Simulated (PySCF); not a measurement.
HfN12 at 4 levels of theory: results, times and hardware

HfN12 has 13 atoms, and is taken here with a charge of +4 and with spin multiplicity 1. A run at the B3LYP level (200 basis functions) finished in 31 s in PySCF, on 4 threads of an Arm Neoverse V1, building on an earlier run.

Neighbour distances: Hf–N 2.31 Å, N–N 1.12 Å. Single points with forces, run with PySCF 2.14.0. Settings: Hf def2-SVP with ECP60, N def2-SVP (200 functions); density fitting; started from an earlier run. Hardware for each run: 4 threads of an Arm Neoverse V1.

Method  Energy (hartree)  HOMO–LUMO gap (eV)  Wall time
revPBE  −702.53045        3.35                26 s
HF      −698.60237        14.26               8.7 s
B3LYP   −702.60652        5.52                31 s
PBE0    −701.83786        6.06                30 s

No ratio to revPBE is drawn for B3LYP or PBE0, because of a start from an earlier run.

The B3LYP run was launched with:
    OMP_NUM_THREADS=4 python run.py

Each time is the wall time of a single run on a host shared with other jobs, which makes it rough. The results hold for the settings shown, and need not be converged.
